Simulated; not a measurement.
# The cost of calculations on InSi2H7O

InSi2H7O (SMILES [SiH2]=[O+][InH2-][SiH3]) has 11 atoms, and is taken here as neutral and with spin multiplicity 1. A run at the r²SCAN-D4/def2-SVP level (111 basis functions) needed 1.1 s, on 2 threads of an Intel Xeon 6975P-C (Granite Rapids). Every run below took under ten seconds.

Neighbour distances include: In–Si 2.56 Å, In–O 2.48 Å, Si–O 1.52 Å, In–H 1.76 to 1.80 Å. Single points, computed with an electronic-structure code. Hardware for each run: 2 threads of an Intel Xeon 6975P-C (Granite Rapids).

| Method | Basis | Energy (hartree) | HOMO–LUMO gap (eV) | Wall time | Notes |
| --- | --- | --- | --- | --- | --- |
| r²SCAN-D4 | def2-SVP (111 functions) | −848.23945 | 3.22 | 1.1 s | no search from other starts; core potential |
| HF | STO-3G (57 functions) | −6331.92905 | – | 0.36 s |  |

No cost ratio is given, since the runs differ in settings.

The r²SCAN-D4/def2-SVP run was launched with `dft run input.yaml --threads 2 --pin off --max-ram 4350MiB --events-out events.jsonl --progress --plain --runs-dir runs`.

Each time is the wall time of a single run on a host shared with other jobs, which makes it rough. The program was a development build of December 2026, and later builds may differ in speed. Unless noted, its times include a search for a lower state from other starts. Results belong to these settings; their convergence is not shown here.
